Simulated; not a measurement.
GeH2SO: results and run times by method

GeH2SO (SMILES [OH][Ge]#[SH]) has 5 atoms, and is taken here as neutral and with spin multiplicity 3, which need not be its ground state. A run at the PBE0/def2-TZVPD level (158 basis functions) finished in 13 s, on 1 thread of an Arm Neoverse V1.

Neighbour distances: Ge–S 2.26 Å, Ge–O 1.80 Å, S–H 1.35 Å, O–H 0.97 Å. Single point, computed with an electronic-structure code. Settings: def2-TZVPD (158 functions); unrestricted. PBE0 took 13 s on 1 thread of an Arm Neoverse V1. Result: energy −2551.14101 hartree.

Another geometry was used too. Neighbour distances: Ge–S 2.26 Å, Ge–O 1.77 Å, S–H 1.33 Å, O–H 0.95 Å. Single point, run with an electronic-structure code. Settings: def2-SVP (74 functions); unrestricted; no search from other starts. r²SCAN-D4 took 3.6 s on 1 thread of an Arm Neoverse V1. Result: energy −2551.05405 hartree.

The PBE0/def2-TZVPD run was launched with:
    dft run input.yaml --threads 1 --pin off --max-ram 2610MiB --events-out events.jsonl --progress --plain --runs-dir runs

Each time is the wall time of a single run on a shared host, where other jobs can slow it. The times of the program are those of a development build of December 2026. Unless noted, its times include a search for a lower state from other starts. Results belong to these settings; their convergence is not shown here.
